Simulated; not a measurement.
# SiHS2: results and run times by method

SiHS2 has 4 atoms, and is taken here with a charge of −1 and with spin multiplicity 1. A run at the CCSD(T)/def2-TZVPPD level (167 basis functions) needed 9.5 s, on 2 threads of an Arm Neoverse V1. Every run below took under ten seconds.

Neighbour distances: S–S 2.02 Å, Si–S 2.08 Å, Si–H 1.54 Å. Single points, run with an electronic-structure code. Settings: def2-TZVPPD (167 functions). Each one ran with 2 threads of an Arm Neoverse V1.
- PBE-D4: 1.6 s; energy −1086.08877 hartree
- r²SCAN-D4: 3.7 s; energy −1086.48366 hartree
- B3LYP-D4: 3.0 s; energy −1086.62813 hartree
- PBE0-D4: 2.6 s; energy −1086.16757 hartree, HOMO–LUMO gap 3.13 eV
- ωB97M-V: 8.5 s; energy −1086.49964 hartree
- CCSD(T) (15 frozen orbitals): 9.5 s; energy −1085.16607 hartree, correlation energy −0.53731 hartree

At the same numerical settings on the same kind of machine, r²SCAN-D4 took about 2.2 times as long as PBE-D4, ωB97M-V about 5.2 times and CCSD(T) about 5.8 times.

The CCSD(T) run was launched with `dft run in.yaml --threads 2 --pin off --events-out ev --progress --plain --max-ram 4352MiB`.

Times are wall-clock times, each measured once on a shared host, where other jobs can slow it. The program was a development build of December 2026, and later builds may differ in speed. Unless noted, its times include a search for a lower state from other starts. The results hold for the settings shown, and need not be converged.
